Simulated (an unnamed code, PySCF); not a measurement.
# Timings for C6H9PS: r²SCAN and more

C6H9PS (SMILES C=CC1=CC[PH](=S)C1) has 17 atoms, and is taken here as neutral and with spin multiplicity 1.

Neighbour distances include: P–S 1.93 Å, C–P 1.84 to 1.85 Å, C–C 1.33 to 1.51 Å, P–H 1.40 Å. Single points, run with the unnamed code. Each run used 4 threads of an Arm Neoverse V1.
- r²SCAN-D4 (def2-SVP, 165 functions; no search from other starts): 2.9 s; energy −972.99475 hartree
- HF (STO-3G, 57 functions): 0.32 s; energy −959.65239 hartree

No ratio is drawn from the two times, since the runs differ in settings.

Neighbour distances include: P–S 1.93 Å, C–P 1.84 to 1.85 Å, C–C 1.33 to 1.51 Å, P–H 1.40 Å. NMR calculation with field gradients, computed with PySCF 2.14.0 (with in-house routines). Settings: pcSseg-1 (195 functions); density fitting; PBE0. Result: mean C shielding 81.9 ppm, mean H shielding 27.07 ppm, HOMO–LUMO gap 5.34 eV.

The r²SCAN-D4/def2-SVP run was launched with `dft run input.yaml --threads 4 --pin off --max-ram 7830MiB --events-out events.jsonl --progress --plain --runs-dir runs`.

Each time is the wall time of a single run on a shared host, where other jobs can slow it. The times of the unnamed code are those of a development build of December 2026. Unless noted, its times include a search for a lower state from other starts. Results belong to these settings; their convergence is not shown here.
